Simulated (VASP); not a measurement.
The cost of calculations on Pd3Cu

The system is a crystal of composition Pd3Cu. A run at the r²SCAN level (4 atoms, 10×10×10 k mesh) needed 12 min in VASP, with 1 MPI rank on an Intel Xeon.

Cell: 4 atoms, space group I4/mmm, edges of 4.750 Å, angles of 132.7°, 132.7° and 69.1°, 14.20 Å³ per atom. Single points with forces and stress, computed with VASP 6.6.1. Settings: a 10×10×10 k mesh; no spin polarisation.

Method  Basis                 Gap (eV)  Pressure (GPa)  Wall time  Hardware
LDA     PAW (Cu, Pd), 520 eV  none      −10.0           1.9 min    1 MPI rank, Intel Xeon 6975P-C (Granite Rapids)
PBEsol  PAW (Cu, Pd), 520 eV  none      −4.8            4.2 min    1 MPI rank, Intel Xeon Platinum 8259CL (Cascade Lake)
r²SCAN  PAW (Cu, Pd), 660 eV  none      0.0             12 min     1 MPI rank, Intel Xeon

No ratio to LDA is drawn for r²SCAN, since the runs differ in hardware and settings. The time of r²SCAN includes a first step with PBE, which took 3.2 min.

Each step of the r²SCAN run was launched with:
    mpirun -np 1 vasp_std > vasp.out

Times are wall-clock times, each measured once on a shared host, where other jobs can slow it. Results belong to these settings; their convergence is not shown here.
